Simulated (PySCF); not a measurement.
# Timings for C3H7AlFN: PBE, B3LYP and more

C3H7AlFN (SMILES CC#[N+][AlH2-][CH2]F) has 13 atoms, and is taken here as neutral and with spin multiplicity 1. An NMR calculation at the B3LYP/pcSseg-1 level (144 basis functions) took 18 s in PySCF, on 1 thread of an Arm Neoverse N1. Every run below took under a minute.

Neighbour distances include: Al–N 2.04 Å, Al–C 2.00 Å, C–F 1.40 Å, C–N 1.15 Å. NMR calculations, computed with PySCF 2.14.0 (with in-house routines). Settings: pcSseg-1 (144 functions); density fitting.
- KT3: 26 s on 1 thread of an Arm Neoverse N1; mean C shielding 116.8 ppm, mean H shielding 27.96 ppm, HOMO–LUMO gap 3.28 eV
- PBE: 25 s on 1 thread of an Arm Neoverse N1; mean C shielding 110.4 ppm, mean H shielding 27.73 ppm, HOMO–LUMO gap 3.13 eV
- B3LYP: 18 s on 1 thread of an Arm Neoverse N1; mean C shielding 110.0 ppm, mean H shielding 28.04 ppm, HOMO–LUMO gap 5.02 eV
- PBE0: 12 s on 1 thread of an Arm Neoverse V1; mean C shielding 115.3 ppm, mean H shielding 27.89 ppm, HOMO–LUMO gap 5.51 eV

At the same numerical settings on the same kind of machine, B3LYP took about 0.70 times as long as PBE. A ratio under one can come from fewer iterations or a quieter host. No ratio to PBE is drawn for PBE0, since the runs differ in hardware.

Times are wall-clock times, each measured once on a shared host, where other jobs can slow it. The results hold for the settings shown, and need not be converged.
